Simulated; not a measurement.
# Timings for GaGe22H32: PBE, PBE0 and more

GaGe22H32 has 55 atoms, and is taken here with a charge of −1 and with spin multiplicity 1. A run at the PBE0-D4/def2-SVP level (896 basis functions) finished in 9.0 s, on one NVIDIA H100 GPU and 11 threads of an AMD EPYC 7R13 (Zen 3). Every run below took under ten seconds.

Neighbour distances: Ge–Ge 2.42 to 2.48 Å, Ga–Ge 2.43 to 2.53 Å, Ge–H 1.54 to 1.55 Å. Single points, run with an electronic-structure code. Settings: def2-SVP (896 functions); no search from other starts; density fitting. Each one ran with one NVIDIA H100 GPU and 11 threads of an AMD EPYC 7R13 (Zen 3).
- PBE-D4 (started from an earlier run): 5.5 s; energy −47625.66256 hartree, HOMO–LUMO gap 2.75 eV
- B97M-V (started from an earlier run): 8.5 s; energy −47623.95407 hartree, HOMO–LUMO gap 3.09 eV
- PBE0-D4: 9.0 s; energy −47626.95487 hartree, HOMO–LUMO gap 4.22 eV

No ratio to PBE-D4 is drawn for B97M-V or PBE0-D4, because of different settings or a start from an earlier run.

The PBE0-D4 run was launched with `dft run in.yaml --threads 11 --pin off --events-out ev --progress --plain --max-ram 110592MiB --backend cuda --devices 0, --max-vram 75GiB`.

Times are wall-clock times, each measured once on a shared host, where other jobs can slow it. The times of the program are those of a development build of December 2026. The results hold for the settings shown, and need not be converged.
